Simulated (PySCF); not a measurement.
# C2H7BFO2 at 2 levels of theory: results, times and hardware

C2H7BFO2 (SMILES CO[BH-](F)OC) has 13 atoms, and is taken here with a charge of −1 and with spin multiplicity 1. An NMR calculation at the PBE0/pcSseg-1 level (137 basis functions) took 16 s in PySCF, on 1 thread of an Arm Neoverse N1.

Neighbour distances include: C–O 1.37 to 1.38 Å, B–F 1.46 Å, B–O 1.45 to 1.47 Å, C–H 1.11 to 1.12 Å. NMR calculation, computed with PySCF 2.14.0 (with in-house routines). Settings: pcSseg-1 (137 functions); density fitting. PBE0 took 16 s on 1 thread of an Arm Neoverse N1. Result: mean C shielding 133.4 ppm, mean H shielding 28.14 ppm, HOMO–LUMO gap 7.80 eV.

The geometry is the same as above. Single point, computed with PySCF 2.14.0 (with in-house routines). Settings: ma-def2-SVP (143 functions); density fitting. ωB97X-D3(BJ) took 8.2 s on 1 thread of an Arm Neoverse N1. Result: energy −355.57039 hartree, HOMO–LUMO gap 9.62 eV.

Each time is the wall time of a single run on a host shared with other jobs, which makes it rough. Results belong to these settings; their convergence is not shown here.
